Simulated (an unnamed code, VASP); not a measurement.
# What HSE06 cost for PtGa

The system is a crystal of composition PtGa. A run at the HSE06 level (4 atoms, 3×3×2 k mesh) finished in 9.6 min in VASP, with 1 MPI rank on an Intel Xeon Platinum 8488C (Sapphire Rapids).

Starting cell: 4 atoms, space group P6_3/mmc, edges of 4.006, 4.006 and 5.287 Å, angles of 90°, 90° and 120°, 18.37 Å³ per atom. Relaxation of cell and atoms, run with the unnamed code. Settings: plane waves to 500 eV with PAW; a 12×12×8 k mesh; no spin polarisation; r²SCAN. Result: relaxed volume 16.86 Å³/atom, no gap.

Another cell: 4 atoms, space group P6_3/mmc, edges of 3.816, 3.816 and 5.056 Å, angles of 90°, 90° and 60°, 15.94 Å³ per atom. Single point with forces and stress, run with VASP 6.6.1. Settings: plane waves to 400 eV with PAW (Ga_d, Pt); a 3×3×2 k mesh; no spin polarisation. HSE06 took 9.6 min with 1 MPI rank on an Intel Xeon Platinum 8488C (Sapphire Rapids). Result: no gap, pressure 18.3 GPa.

The time of HSE06 includes a first step with PBE, which took 9.4 s.

Each step of the HSE06 run was launched with `mpirun -np 1 vasp_std > vasp.out`.

Each time is the wall time of a single run on a shared host, where other jobs can slow it. The 3×3×2 mesh is coarse, and a denser one would cost more. The results hold for the settings shown, and need not be converged.
